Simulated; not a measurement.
# Timings for Hf2Cl8: PBE, RPA@PBE and more

Hf2Cl8 has 10 atoms, and is taken here as neutral and with spin multiplicity 1. A run at the RPA@PBE/def2-SVP level (208 basis functions) finished in 19 s, on 4 threads of an Intel Xeon at 2.5 GHz, building on an earlier run.

Neighbour distances: Hf–Hf 4.10 Å, Hf–Cl 2.32 to 2.70 Å. Single points, computed with an electronic-structure code. Settings: def2-TZVPP; core potential. Each run used one NVIDIA H100 GPU and 4 threads of an AMD EPYC 7R13 (Zen 3).

| Method | Energy (hartree) | Dipole (D) | Wall time | Notes |
| --- | --- | --- | --- | --- |
| LDA | −3766.34538 | 0.04 | 2.7 s | also forces |
| PBE-D4 | −3776.99201 | 0.04 | 2.9 s | also forces |
| B97M-V | −3777.52029 | 0.05 | 4.1 s | also forces |
| r²SCAN-D4 | −3778.26365 | 0.05 | 3.1 s | also forces |
| B3LYP-D4 | −3778.60780 | 0.05 | 4.0 s | also forces |
| PBE0-D4 | −3777.21941 | 0.05 | 4.2 s | also forces |
| ωB97M-V | −3778.11627 | 0.05 | 4.9 s | also forces |
| PBE-QIDH | −3776.39009 | – | 3.7 s |  |
| MP2 | −3773.91794 | – | 2.7 s |  |
| CCSD(T) | −3774.11623 | – | 39 s |  |

No ratio to PBE-D4 is drawn for the higher levels, because of different settings or a GPU on a shared host.

Another geometry was used too. Neighbour distances: Hf–Hf 4.11 Å, Hf–Cl 2.33 to 2.72 Å. Single points, computed with an electronic-structure code. Settings: def2-SVP (208 functions); no search from other starts; core potential; started from an earlier run. Each run used 4 threads of an Intel Xeon at 2.5 GHz.

| Method | Energy (hartree) | Correlation energy (hartree) | HOMO–LUMO gap (eV) | Wall time | Notes |
| --- | --- | --- | --- | --- | --- |
| PBE-D4 | −3775.70577 | – | 4.55 | 8.0 s |  |
| RPA@PBE | −3772.69651 | −2.34444 | – | 19 s | 40 frozen orbitals |

No cost ratio is given, because of a start from an earlier run.

The RPA@PBE/def2-SVP run was launched with `dft run in.yaml --threads 4 --pin off --events-out ev --progress --plain --max-ram 6963MiB`.

Each time is the wall time of a single run on a host shared with other jobs, which makes it rough. Other jobs may have used the GPU too. The times of the program are those of a development build of December 2026. Unless noted, its times include a search for a lower state from other starts. Results belong to these settings; their convergence is not shown here.
